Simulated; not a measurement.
# What PBE and CCSD(T) cost for CHBCl2

CHBCl2 has 5 atoms, and is taken here as neutral and with spin multiplicity 1. A run at the CCSD(T)/def2-TZVPP level (160 basis functions) needed 15 s, on 2 threads of an Intel Xeon Platinum 8581C (Emerald Rapids). Every run below took under a minute.

Neighbour distances: Cl–Cl 2.26 Å, C–Cl 1.62 Å, B–C 1.54 Å, C–H 1.09 Å. Single points, computed with an electronic-structure code. Settings: def2-TZVPP (160 functions). Each run used 2 threads of an Intel Xeon Platinum 8581C (Emerald Rapids).

| Method | Energy (hartree) | Correlation energy (hartree) | HOMO–LUMO gap (eV) | Wall time | Notes |
| --- | --- | --- | --- | --- | --- |
| PBE-D4 | −983.32958 | – | – | 1.2 s |  |
| r²SCAN-D4 | −983.67983 | – | – | 1.9 s |  |
| B3LYP-D4 | −983.82281 | – | – | 1.3 s |  |
| PBE0-D4 | −983.39285 | – | 2.20 | 1.4 s |  |
| ωB97M-V | −983.69962 | – | – | 3.6 s |  |
| CCSD(T) | −982.64584 | −0.72425 | – | 15 s | 12 frozen orbitals |

On like hardware and at like settings, r²SCAN-D4 took about 1.6 times as long as PBE-D4, ωB97M-V about 3.0 times and CCSD(T) about 12 times.

The CCSD(T) run was launched with `dft run in.yaml --threads 2 --pin off --events-out ev --progress --plain --max-ram 4352MiB`.

Each time is the wall time of a single run on a shared host, where other jobs can slow it. The program was a development build of December 2026, and later builds may differ in speed. Unless noted, its times include a search for a lower state from other starts. Results belong to these settings; their convergence is not shown here.
